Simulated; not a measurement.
Timings for CH3OS: PBE, CCSD(T) and more

CH3OS has 6 atoms, and is taken here as neutral and with spin multiplicity 2. A run at the CCSD(T)/def2-TZVPP level (146 basis functions) finished in 57 s, on 2 threads of an Arm Neoverse V2.

Neighbour distances: C–S 1.55 Å, O–H 0.96 to 0.97 Å, C–H 1.09 Å. No bond of normal length joins H2O and CHS, which come within 2.18 Å. Single points, computed with an electronic-structure code. Settings: def2-TZVPP (146 functions); unrestricted. Hardware for each run: 2 threads of an Arm Neoverse V2.

Method     Energy (hartree)  Correlation energy (hartree)  Wall time  Notes
PBE-D4     −513.00266        –                             2.7 s
r²SCAN-D4  −513.21235        –                             5.5 s
B3LYP-D4   −513.32909        –                             2.6 s
PBE0-D4    −513.03196        –                             3.5 s
ωB97M-V    −513.23211        –                             9.5 s
CCSD(T)    −512.61577        −0.62457                      57 s       7 frozen orbitals

No ratio to PBE-D4 is drawn for the higher levels, because of different settings or searches for a lower state. ⟨S²⟩ of the unrestricted determinant reaches 0.98, against 0.75 for a pure spin state.

The CCSD(T) run was launched with:
    dft run in.yaml --threads 2 --pin off --events-out ev --progress --plain --max-ram 4352MiB

Times are wall-clock times, each measured once on a host shared with other jobs, which makes it rough. The program was a development build of December 2026, and later builds may differ in speed. Unless noted, its times include a search for a lower state from other starts. The results hold for the settings shown, and need not be converged.
